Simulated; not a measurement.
Timings for GaAlSi2H3: HF and r²SCAN

GaAlSi2H3 has 7 atoms, and is taken here with a charge of +1 and with spin multiplicity 1. A run at the r²SCAN-D4/def2-SVP level (101 basis functions) needed 1.6 s, on 1 thread of an AMD EPYC 9R45 (Zen 5). Every run below took under ten seconds.

Neighbour distances include: Ga–Al 2.82 Å, Si–Si 2.42 Å, Al–Si 2.42 to 2.51 Å, Si–H 1.50 Å. Single points, computed with an electronic-structure code. Each run used 1 thread of an AMD EPYC 9R45 (Zen 5).

Method     Basis                     Energy (hartree)  HOMO–LUMO gap (eV)  Wall time  Notes
r²SCAN-D4  def2-SVP (101 functions)  −2747.12068       0.86                1.6 s      no search from other starts
HF         STO-3G (48 functions)     −2712.46486       –                   0.92 s

No cost ratio is given, since the runs differ in settings.

The r²SCAN-D4/def2-SVP run was launched with:
    dft run input.yaml --threads 1 --pin off --max-ram 2610MiB --events-out events.jsonl --progress --plain --runs-dir runs

Each time is the wall time of a single run on a shared host, where other jobs can slow it. The program was a development build of December 2026, and later builds may differ in speed. Unless noted, its times include a search for a lower state from other starts. Results belong to these settings; their convergence is not shown here.
